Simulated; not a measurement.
# How long does PBE0 take for CBF3O?

CBF3O has 6 atoms, and is taken here with a charge of −1 and with spin multiplicity 2. A run at the PBE0-D4/def2-TZVPD level (234 basis functions) finished in 38 s, on 4 threads of an Arm Neoverse V2, building on an earlier run. Every run below took under a minute.

Neighbour distances: B–F 1.32 Å, C–O 1.13 Å. No bond of normal length joins BF3 and CO, which come within 2.66 Å. Single points, computed with an electronic-structure code. Settings: def2-TZVPD (234 functions); unrestricted; no search from other starts; started from an earlier run. Hardware for each run: 4 threads of an Arm Neoverse V2.

| Method | Energy (hartree) | Wall time |
| --- | --- | --- |
| PBE-D4 | −437.60838 | 20 s |
| r²SCAN-D4 | −437.85291 | 16 s |
| PBE0-D4 | −437.59995 | 38 s |

No ratio to PBE-D4 is drawn for r²SCAN-D4 or PBE0-D4, because of a start from an earlier run. The highest filled level lies above zero in at least one run, where the extra charge is then held only by the finite basis.

The PBE0-D4 run was launched with `dft run in.yaml --threads 4 --pin off --events-out ev --progress --plain --max-ram 3916MiB`.

Times are wall-clock times, each measured once on a shared host, where other jobs can slow it. The times of the program are those of a development build of December 2026. Results belong to these settings; their convergence is not shown here.
